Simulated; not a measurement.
What PBEsol and HSE06 cost for BeGa32As32

The system is a supercell of composition BeGa32As32 with a charge of +2 per cell. A run at the HSE06 level (65 atoms, 1×1×1 shifted k mesh) needed 40 s, on one NVIDIA GB200 GPU and 8 threads of an Arm Neoverse V2. Every run below took under a minute.

Cell: 65 atoms, edges of 11.320 Å, angles of 90°, 22.32 Å³ per atom. Single point with forces, populations and analysis of states, run with an electronic-structure code. Settings: plane waves to 420 eV with PAW; a 1×1×1 shifted k mesh; no spin polarisation; symmetry off. HSE06 took 40 s on one NVIDIA GB200 GPU and 8 threads of an Arm Neoverse V2. Result: largest force 0.059 eV/Å.

At one k point in this cell, the results of HSE06 may be off.

Starting cell: 65 atoms, edges of 11.320 Å, angles of 90°, 22.32 Å³ per atom. Its atoms' positions may differ from those above. Relaxation of the atoms, computed with an electronic-structure code. Further output: populations. Settings: plane waves to 420 eV with PAW; a 1×1×1 shifted k mesh; no spin polarisation; symmetry off. PBEsol took 5.5 s on one NVIDIA GB200 GPU and 8 threads of an Arm Neoverse V2. Result: gap 1.08 eV.

The HSE06 run was launched with:
    dft run in.yaml --threads 8 --pin off --max-ram 118750MiB --runs-dir r --events-out ev --progress --plain --backend cuda --devices 0, --max-vram 170GiB

Each time is the wall time of a single run on a host shared with other jobs, which makes it rough. Other jobs may have used the GPU too. The times of the program are those of a development build of December 2026. Gaps lie between the cell's highest filled and lowest empty level on the k mesh. Results belong to these settings; their convergence is not shown here.
